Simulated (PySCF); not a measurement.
# The cost of calculations on C8H13ClO

C8H13ClO (SMILES COC1CC2CCC1C2Cl) has 23 atoms, and is taken here as neutral and with spin multiplicity 1. An NMR calculation at the PBE0/6-31G* level (170 basis functions) took 34 s in PySCF, on 1 thread of an Arm Neoverse V1. Every run below took under a minute.

Neighbour distances: C–Cl 1.77 Å, C–O 1.40 to 1.41 Å, C–C 1.53 to 1.55 Å, C–H 1.09 to 1.10 Å. NMR calculation, run with PySCF 2.14.0 (with in-house routines). Settings: 6-31G* (170 functions); density fitting. PBE0 took 34 s on 1 thread of an Arm Neoverse V1. Result: mean C shielding 149.0 ppm, mean H shielding 30.00 ppm, HOMO–LUMO gap 8.52 eV.

Another geometry was used too. Neighbour distances: C–Cl 1.77 Å, C–O 1.41 Å, C–C 1.53 to 1.55 Å, C–H 1.09 to 1.10 Å. NMR calculation, computed with PySCF 2.14.0 (with in-house routines). Settings: 6-31G* (170 functions); density fitting. HCTH407 took 57 s on 1 thread of an Arm Neoverse V1. Result: mean C shielding 142.5 ppm, mean H shielding 29.90 ppm, HOMO–LUMO gap 5.83 eV.

Times are wall-clock times, each measured once on a host shared with other jobs, which makes it rough. Results belong to these settings; their convergence is not shown here.
